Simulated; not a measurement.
# C2H8BCaO: results and run times by method

C2H8BCaO has 13 atoms, and is taken here with a charge of +1 and with spin multiplicity 1. A run at the r²SCAN-D4/def2-SVP level (120 basis functions) took 2.4 s, on 2 threads of an Arm Neoverse V2. Every run below took under ten seconds.

Neighbour distances include: Ca–O 2.12 Å, Ca–C 2.82 Å, Ca–B 2.87 Å, B–O 1.36 Å. Single points, run with an electronic-structure code. Each run used 2 threads of an Arm Neoverse V2.

| Method | Basis | Energy (hartree) | Wall time | Notes |
| --- | --- | --- | --- | --- |
| r²SCAN-D4 | def2-SVP (120 functions) | −858.12620 | 2.4 s | no search from other starts |
| HF | STO-3G (41 functions) | −847.54010 | 0.18 s |  |

No cost ratio is given, since the runs differ in settings.

The r²SCAN-D4/def2-SVP run was launched with `dft run input.yaml --threads 2 --pin off --max-ram 4350MiB --events-out events.jsonl --progress --plain --runs-dir runs`.

Each time is the wall time of a single run on a shared host, where other jobs can slow it. The times of the program are those of a development build of December 2026. Unless noted, its times include a search for a lower state from other starts. Results belong to these settings; their convergence is not shown here.
